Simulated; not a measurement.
# What PBE and r²SCAN cost for CaTl4O3

The system is a crystal of composition CaTl4O3. A run at the r²SCAN level (8 atoms, 6×6×8 k mesh) took 75 s, on 1 thread of an Arm Neoverse V2. Every run below took under five minutes.

Cell: 8 atoms, space group P-6, edges of 8.110, 8.110 and 3.727 Å, angles of 90°, 90° and 120°, 26.54 Å³ per atom. Single points with forces and stress, run with an electronic-structure code. Settings: a 6×6×8 k mesh; no spin polarisation. Hardware for each run: 1 thread of an Arm Neoverse V2.
- PBE (plane waves to 420 eV with PAW; also bands on a path, DOS, Bader charges, populations and fields on a grid): 4.5 min; no gap, pressure 0.0 GPa, largest force 0.006 eV/Å
- r²SCAN (plane waves to 500 eV with PAW): 75 s; no gap, pressure −1.6 GPa, largest force 0.163 eV/Å

No cost ratio is given, since the runs differ in settings.

The r²SCAN run was launched with `dft run input.yaml --threads 1 --pin off --max-ram 2560MiB --backend cpu --events-out ev --progress --plain --runs-dir out`.

Each time is the wall time of a single run on a host shared with other jobs, which makes it rough. The program was a development build of December 2026, and later builds may differ in speed. Results belong to these settings; their convergence is not shown here.
